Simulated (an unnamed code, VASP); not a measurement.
# Timings for S8O16: r²SCAN

The system is a disordered cell of composition S8O16. A relaxation of the atoms at the r²SCAN level (24 atoms, 1×1×1 k mesh) needed 2.4 min in the unnamed code, on 2 threads of an Arm Neoverse V2.

Starting cell: 24 atoms, edges of 7.795 Å, angles of 90°, 19.73 Å³ per atom. Relaxation of the atoms, computed with the unnamed code. Settings: plane waves to 500 eV with PAW; a 1×1×1 k mesh; no spin polarisation. r²SCAN took 2.4 min on 2 threads of an Arm Neoverse V2. Result: gap 3.27 eV.

Another structure of this composition: 24 atoms, edges of 8.397 Å, angles of 90°, 24.67 Å³ per atom. Single point with forces and stress, run with VASP 6.6.1. Settings: plane waves to 520 eV with PAW (O, S); a 1×1×1 k mesh; no spin polarisation; PBE-D3(BJ). Result: pressure −1.1 GPa, largest force 0.354 eV/Å.

A busy host probably lengthened the run of PBE-D3(BJ).

The r²SCAN run was launched with `dft run input.yaml --threads 2 --pin off --max-ram 5120MiB --backend cpu --events-out ev --progress --plain --runs-dir out`.

Times are wall-clock times, each measured once on a host shared with other jobs, which makes it rough. The times of the unnamed code are those of a development build of December 2026. Gaps lie between the cell's highest filled and lowest empty level on the k mesh. The 1×1×1 mesh is coarse, and a denser one would cost more. The results hold for the settings shown, and need not be converged.
